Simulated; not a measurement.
# Timings for ZrHg: PBE and r²SCAN

The system is a crystal of composition ZrHg. A run at the r²SCAN level (4 atoms, 12×12×8 k mesh) took 42 s, on 1 thread of an Intel Xeon 6975P-C (Granite Rapids).

Starting cell: 4 atoms, space group Cmcm, edges of 5.724, 5.724 and 4.380 Å, angles of 90°, 90° and 144.4°, 20.89 Å³ per atom. Relaxation of cell and atoms, computed with an electronic-structure code. Settings: plane waves to 420 eV with PAW; a 6×6×5 k mesh; no spin polarisation. PBE took 28 s on 1 thread of an Intel Xeon 6975P-C (Granite Rapids). Result: relaxed volume 22.39 Å³/atom, no gap.

Another cell: 4 atoms, space group Cmcm, edges of 6.204, 6.204 and 4.461 Å, angles of 90°, 90° and 148.7°, 22.33 Å³ per atom. Single point with forces and stress, run with an electronic-structure code. Settings: plane waves to 500 eV with PAW; a 12×12×8 k mesh; no spin polarisation. r²SCAN took 42 s on 1 thread of an Intel Xeon 6975P-C (Granite Rapids). Result: no gap, pressure −1.6 GPa, largest force 0.055 eV/Å.

The r²SCAN run was launched with `dft run input.yaml --threads 1 --pin off --max-ram 2560MiB --backend cpu --events-out ev --progress --plain --runs-dir out`.

Times are wall-clock times, each measured once on a host shared with other jobs, which makes it rough. The program was a development build of December 2026, and later builds may differ in speed. The results hold for the settings shown, and need not be converged.
